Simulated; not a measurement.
# How long does r²SCANh take for CH6AlBO?

CH6AlBO has 10 atoms, and is taken here with a charge of +1 and with spin multiplicity 2. A run at the r²SCANh/aug-cc-pVDZ level (150 basis functions) needed 29 s, on 2 threads of an Arm Neoverse V2. Every run below took under a minute.

Neighbour distances include: Al–O 1.71 Å, Al–B 2.13 Å, B–C 1.56 Å, Al–H 1.60 Å. Single points, computed with an electronic-structure code. Settings: unrestricted. Each one ran with 2 threads of an Arm Neoverse V2.
- CAM-B3LYP (6-31G, 52 functions): 1.9 s; energy −383.74350 hartree
- r²SCANh (aug-cc-pVDZ, 150 functions; scalar-relativistic; also forces): 29 s; energy −384.25954 hartree

No cost ratio is given, since the runs differ in settings.

The r²SCANh/aug-cc-pVDZ run was launched with `dft run in.yaml --threads 2 --pin off --events-out ev --progress --plain --max-ram 4352MiB`.

Each time is the wall time of a single run on a host shared with other jobs, which makes it rough. The program was a development build of December 2026, and later builds may differ in speed. Unless noted, its times include a search for a lower state from other starts. The results hold for the settings shown, and need not be converged.
